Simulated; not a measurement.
Timings for NaCdF3: PBEsol and r²SCAN

The system is a crystal of composition NaCdF3. A relaxation of cell and atoms at the r²SCAN+rVV10 level (10 atoms, 6×6×6 k mesh) finished in 65 s, on 4 threads of an Arm Neoverse V1.

Starting cell: 10 atoms, space group R-3, edges of 6.057 Å, angles of 56.7°, 14.51 Å³ per atom. Relaxation of cell and atoms, run with an electronic-structure code. Settings: plane waves to 500 eV with PAW; a 6×6×6 k mesh; no spin polarisation. r²SCAN+rVV10 took 65 s on 4 threads of an Arm Neoverse V1. Result: relaxed volume 14.03 Å³/atom, gap 4.53 eV.

Starting cell: 10 atoms, space group R-3, edges of 6.211 Å, angles of 53°, 14.18 Å³ per atom. Relaxation of cell and atoms, computed with an electronic-structure code. Further output: fields on a grid. Settings: plane waves to 420 eV with PAW; a 4×4×4 k mesh; no spin polarisation. PBEsol took 20 s on 4 threads of an Arm Neoverse V1. Result: relaxed volume 14.51 Å³/atom, gap 3.82 eV.

The r²SCAN+rVV10 run was launched with:
    dft run input.yaml --threads 4 --pin off --max-ram 4608MiB --backend cpu --events-out ev --progress --plain --runs-dir out

Times are wall-clock times, each measured once on a shared host, where other jobs can slow it. The times of the program are those of a development build of December 2026. Gaps are read on the k mesh, which can miss the band edges. Results belong to these settings; their convergence is not shown here.
